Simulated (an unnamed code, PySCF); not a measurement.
# Timings for SiPH5O: PBE, CCSD(T) and more

SiPH5O (SMILES [SiH3]OP) has 8 atoms, and is taken here as neutral and with spin multiplicity 1. A run at the CCSD(T)/def2-TZVPP level (185 basis functions) needed 24 s in the unnamed code, on 2 threads of an AMD EPYC 7B13 (Zen 3).

Neighbour distances: P–O 1.64 Å, Si–O 1.65 Å, P–H 1.42 to 1.43 Å, Si–H 1.48 to 1.49 Å. Single points, computed with the unnamed code. Each one ran with 2 threads of an AMD EPYC 7B13 (Zen 3).

| Method | Basis | Energy (hartree) | Correlation energy (hartree) | HOMO–LUMO gap (eV) | Dipole (D) | Wall time | Notes |
| --- | --- | --- | --- | --- | --- | --- | --- |
| BLYP-D4 | def2-TZVPP (185 functions) | −709.14874 | – | 4.57 | – | 1.5 s |  |
| revPBE-D4 | def2-TZVPP (185 functions) | −709.01999 | – | 4.60 | – | 1.5 s |  |
| B97M-V | def2-TZVPP (185 functions) | −708.97490 | – | 5.12 | – | 6.5 s |  |
| r²SCAN-D4 | def2-TZVPP (185 functions) | −709.06810 | – | 5.10 | 0.18 | 3.4 s | also forces |
| HSE06-D4 | def2-TZVPP (185 functions) | −708.80813 | – | 5.90 | – | 2.2 s |  |
| LC-ωPBE | def2-TZVPP (185 functions) | −708.92409 | – | 11.65 | – | 1.9 s |  |
| PBE0-D4 | def2-TZVPP (185 functions) | −708.82588 | – | 6.68 | – | 2.0 s |  |
| B2PLYP | def2-TZVPP (185 functions) | −708.86604 | – | – | – | 3.6 s | 11 frozen orbitals |
| MP2 | def2-QZVPP (347 functions) | −708.12864 | −0.55824 | – | – | 11 s | 11 frozen orbitals |
| RPA@PBE | def2-TZVPP (185 functions) | −708.40787 | −0.90966 | – | – | 3.0 s | 11 frozen orbitals |
| CCSD(T) | def2-TZVPP (185 functions) | −708.12601 | −0.57961 | – | – | 24 s | 11 frozen orbitals |

On like hardware and at like settings, B2PLYP/def2-TZVPP took about 2.5 times as long as BLYP-D4/def2-TZVPP, RPA@PBE/def2-TZVPP about 2.0 times and CCSD(T)/def2-TZVPP about 16 times. No ratio to BLYP-D4/def2-TZVPP is drawn for r²SCAN-D4/def2-TZVPP or MP2/def2-QZVPP, since the runs differ in settings.

Another geometry was used too. Neighbour distances: P–O 1.64 Å, Si–O 1.65 Å, P–H 1.43 Å, Si–H 1.48 to 1.49 Å. Single points, run with PySCF 2.14.0. Settings: def2-TZVPP (185 functions); density fitting. Each one ran with 2 threads of an Intel Xeon Platinum 8488C (Sapphire Rapids).

| Method | Energy (hartree) | Correlation energy (hartree) | HOMO–LUMO gap (eV) | Dipole (D) | Notes |
| --- | --- | --- | --- | --- | --- |
| PBE-D4 | −708.76527 | – | 4.71 | 1.11 |  |
| r²SCAN-D4 | −709.06962 | – | 5.28 | 1.17 |  |
| B3LYP-D4 | −709.21996 | – | 6.46 | 1.12 |  |
| B2PLYP | −708.86740 | – | – | – | 11 frozen orbitals |
| MP2 | −708.06500 | −0.51780 | – | – | 11 frozen orbitals |
| CCSD(T) | −708.12817 | −0.58098 | – | – | 11 frozen orbitals |

MP2 gives 89 % of the correlation energy of CCSD(T).

The CCSD(T)/def2-TZVPP (unnamed code) run was launched with `dft run in.yaml --threads 2 --pin off --events-out ev --progress --plain --max-ram 4352MiB`.

Each time is the wall time of a single run on a shared host, where other jobs can slow it. The times of the unnamed code are those of a development build of December 2026. Unless noted, its times include a search for a lower state from other starts. Results belong to these settings; their convergence is not shown here.
